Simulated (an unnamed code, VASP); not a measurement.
# What PBE and HSE06 cost for Si2P

The system is a crystal of composition Si2P. A run at the HSE06 level (6 atoms, 6×6×2 k mesh) needed 11 min in the unnamed code, on 1 thread of an Intel Xeon Platinum 8488C (Sapphire Rapids).

Cell: 6 atoms, space group P-3m1, edges of 3.641, 3.641 and 11.713 Å, angles of 90°, 90° and 120°, 22.41 Å³ per atom. Single points, run with the unnamed code. Settings: no spin polarisation. Hardware for each run: 1 thread of an Intel Xeon Platinum 8488C (Sapphire Rapids).

| Method | Basis | k mesh | Gap (eV) | Pressure (GPa) | Largest force (eV/Å) | Wall time | Notes |
| --- | --- | --- | --- | --- | --- | --- | --- |
| PBE | PAW, 420 eV | 12×12×4 | 0.67 | – | – | 18 s | started from an earlier run; also bands on a path |
| r²SCAN | PAW, 500 eV | 12×12×4 | 0.92 | −1.4 | 0.202 | 17 s | also forces and stress |
| HSE06 | PAW, 420 eV | 6×6×2 | 1.44 | −1.6 | 0.277 | 11 min | also forces, stress, bands on a path, DOS, populations and fields on a grid |

No ratio to PBE is drawn for r²SCAN or HSE06, since the runs differ in settings.

The cell is the same as above. Single points with forces and stress, computed with VASP 6.6.1. Settings: no spin polarisation.

| Method | Basis | k mesh | Gap (eV) | Pressure (GPa) | Largest force (eV/Å) | Hardware |
| --- | --- | --- | --- | --- | --- | --- |
| PBE | PAW (P, Si), 500 eV | 12×12×4 | 0.68 | −0.1 | 0.017 | 1 MPI rank, Intel Xeon |
| r²SCAN | PAW (P, Si), 550 eV | 12×12×4 | 0.94 | −1.6 | 0.252 | 1 MPI rank, Intel Xeon |
| HSE06 | PAW (P, Si), 400 eV | 6×6×2 | 1.45 | −1.9 | 0.315 | 1 MPI rank, AMD EPYC (Zen 5) |

The HSE06 (unnamed code) run was launched with `dft run input.yaml --threads 1 --pin off --max-ram 2560MiB --backend cpu --events-out ev --progress --plain --runs-dir out`.

Times are wall-clock times, each measured once on a host shared with other jobs, which makes it rough. The unnamed code was a development build of December 2026, and later builds may differ in speed. Gaps are read on the k mesh, which can miss the band edges. Results belong to these settings; their convergence is not shown here.
